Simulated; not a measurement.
# What PBE and CCSD(T) cost for C2H8InNS

C2H8InNS (SMILES C[N](C)[InH][SH]) has 13 atoms, and is taken here as neutral and with spin multiplicity 1. A run at the CCSD(T)/def2-TZVPP level (297 basis functions) took 8.0 s, on one NVIDIA H100 GPU and 2 threads of an AMD EPYC 7R13 (Zen 3). Every run below took under ten seconds.

Neighbour distances include: In–S 2.39 Å, In–N 2.01 Å, C–N 1.44 Å, In–H 1.70 Å. Single points, run with an electronic-structure code. Settings: core potential. Each one ran with one NVIDIA H100 GPU and 2 threads of an AMD EPYC 7R13 (Zen 3).

| Method | Basis | Energy (hartree) | Correlation energy (hartree) | HOMO–LUMO gap (eV) | Dipole (D) | Wall time | Notes |
| --- | --- | --- | --- | --- | --- | --- | --- |
| PBE-D4 | def2-TZVPP (297 functions) | −723.84258 | – | 3.30 | 1.85 | 3.9 s | also forces |
| r²SCAN-D4 | def2-TZVPP (297 functions) | −724.15008 | – | 3.73 | 1.89 | 4.8 s | also forces |
| B3LYP-D4 | def2-TZVPP (297 functions) | −724.29516 | – | 4.71 | 1.78 | 7.5 s | also forces |
| PBE0-D4 | def2-TZVPP (297 functions) | −723.89105 | – | 5.14 | – | 3.8 s |  |
| ωB97X-V | def2-TZVPP (297 functions) | −724.06576 | – | 9.15 | – | 5.5 s |  |
| B2PLYP | def2-TZVPP (297 functions) | −723.72117 | – | – | – | 6.5 s | 12 frozen orbitals |
| MP2 | def2-QZVPP (563 functions) | −722.95913 | −1.28024 | – | – | 9.6 s | 12 frozen orbitals |
| CCSD(T) | def2-TZVPP (297 functions) | −722.78406 | −1.12461 | – | – | 8.0 s | 12 frozen orbitals |

No ratio to PBE-D4/def2-TZVPP is drawn for the higher levels, because of different settings or a GPU on a shared host. A busy host probably lengthened these runs.

The CCSD(T)/def2-TZVPP run was launched with `dft run in.yaml --threads 2 --pin off --events-out ev --progress --plain --max-ram 22528MiB --backend cuda --devices 0, --max-vram 18GiB`.

Each time is the wall time of a single run on a host shared with other jobs, which makes it rough. Other jobs may have used the GPU too. The program was a development build of December 2026, and later builds may differ in speed. Unless noted, its times include a search for a lower state from other starts. The results hold for the settings shown, and need not be converged.
